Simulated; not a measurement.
# The cost of calculations on AlSiPH3

AlSiPH3 (SMILES [SiH][Al+][PH2]) has 6 atoms, and is taken here with a charge of +1 and with spin multiplicity 1. A run at the r²SCAN-D4/def2-SVP level (69 basis functions) finished in 0.58 s, on 2 threads of an Intel Xeon 6975P-C (Granite Rapids). Every run below took under ten seconds.

Neighbour distances: Al–P 2.30 Å, Al–Si 2.42 Å, P–H 1.42 Å, Si–H 1.55 Å. Single points, run with an electronic-structure code. Each run used 2 threads of an Intel Xeon 6975P-C (Granite Rapids).

| Method | Basis | Energy (hartree) | HOMO–LUMO gap (eV) | Wall time | Notes |
| --- | --- | --- | --- | --- | --- |
| r²SCAN-D4 | def2-SVP (69 functions) | −874.37590 | 1.28 | 0.58 s | no search from other starts |
| HF | STO-3G (30 functions) | −863.07639 | – | 0.08 s |  |

No ratio is drawn from the two times, since the runs differ in settings.

The r²SCAN-D4/def2-SVP run was launched with `dft run input.yaml --threads 2 --pin off --max-ram 4350MiB --events-out events.jsonl --progress --plain --runs-dir runs`.

Times are wall-clock times, each measured once on a host shared with other jobs, which makes it rough. The times of the program are those of a development build of December 2026. Unless noted, its times include a search for a lower state from other starts. Results belong to these settings; their convergence is not shown here.
